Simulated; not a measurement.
# Timings for C6H16Sn: LDA, CCSD(T) and more

C6H16Sn (SMILES C[CH](C)[SnH2][CH](C)C) has 23 atoms, and is taken here as neutral and with spin multiplicity 1. A run at the CCSD(T)/def2-TZVPP level (460 basis functions) finished in 22 s, on one NVIDIA H100 GPU and 4 threads of an AMD EPYC 7R13 (Zen 3).

Neighbour distances: Sn–C 2.17 Å, C–C 1.52 Å, Sn–H 1.72 Å, C–H 1.09 to 1.10 Å. Single points, run with an electronic-structure code. Settings: core potential. Each one ran with one NVIDIA H100 GPU and 4 threads of an AMD EPYC 7R13 (Zen 3).

| Method | Basis | Energy (hartree) | Correlation energy (hartree) | HOMO–LUMO gap (eV) | Dipole (D) | Wall time | Notes |
| --- | --- | --- | --- | --- | --- | --- | --- |
| LDA | def2-TZVPP (460 functions) | −450.00641 | – | 5.55 | – | 4.2 s |  |
| BLYP-D4 | def2-TZVPP (460 functions) | −452.46122 | – | 5.66 | – | 4.7 s |  |
| B97M-V | def2-TZVPP (460 functions) | −452.65143 | – | 6.04 | – | 4.4 s |  |
| r²SCAN-D4 | def2-TZVPP (460 functions) | −452.56920 | – | 6.31 | 1.05 | 4.9 s | also forces |
| BHLYP-D4 | def2-TZVPP (460 functions) | −452.42993 | – | 9.22 | – | 2.7 s |  |
| HSE06-D4 | def2-TZVPP (460 functions) | −452.34123 | – | 6.78 | – | 3.2 s |  |
| PBE0-D4 | def2-TZVPP (460 functions) | −452.36002 | – | 7.53 | – | 3.0 s |  |
| B2PLYP | def2-TZVPP (460 functions) | −452.18864 | – | – | – | 3.9 s | 10 frozen orbitals |
| MP2 | def2-QZVPP (904 functions) | −451.63656 | −1.69174 | – | – | 7.0 s | 10 frozen orbitals |
| RPA@PBE | def2-TZVPP (460 functions) | −452.17243 | −2.31799 | – | – | 12 s | 10 frozen orbitals |
| CCSD(T) | def2-TZVPP (460 functions) | −451.47201 | −1.54019 | – | – | 22 s | 10 frozen orbitals |

No ratio to LDA/def2-TZVPP is drawn for the higher levels, because of different settings or a GPU on a shared host.

The CCSD(T)/def2-TZVPP run was launched with `dft run in.yaml --threads 4 --pin off --events-out ev --progress --plain --max-ram 66560MiB --backend cuda --devices 0, --max-vram 37GiB`.

Each time is the wall time of a single run on a shared host, where other jobs can slow it. Other jobs may have used the GPU too. The times of the program are those of a development build of December 2026. Unless noted, its times include a search for a lower state from other starts. The results hold for the settings shown, and need not be converged.
